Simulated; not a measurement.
# InH3Br: results and run times by method

InH3Br has 5 atoms, and is taken here with a charge of −1 and with spin multiplicity 3, which need not be its ground state. A run at the PBE0-D4/def2-TZVPD level (140 basis functions) finished in 8.0 s, on 4 threads of an Arm Neoverse V1.

Neighbour distances: In–Br 2.66 Å, In–H 1.76 Å. Single points, computed with an electronic-structure code. Settings: def2-TZVPD (140 functions); unrestricted; no search from other starts; core potential. Each run used 4 threads of an Arm Neoverse V1.

| Method | Energy (hartree) | Wall time | Notes |
| --- | --- | --- | --- |
| PBE-D4 | −2765.62600 | 4.5 s | started from an earlier run |
| r²SCAN-D4 | −2766.06367 | 10 s | started from an earlier run |
| PBE0-D4 | −2765.70256 | 8.0 s |  |

No ratio to PBE-D4 is drawn for r²SCAN-D4 or PBE0-D4, because of different settings or a start from an earlier run. The highest filled level lies above zero in at least one run, where the extra charge is then held only by the finite basis.

The PBE0-D4 run was launched with `dft run in.yaml --threads 4 --pin off --events-out ev --progress --plain --max-ram 3916MiB`.

Each time is the wall time of a single run on a host shared with other jobs, which makes it rough. The times of the program are those of a development build of December 2026. The results hold for the settings shown, and need not be converged.
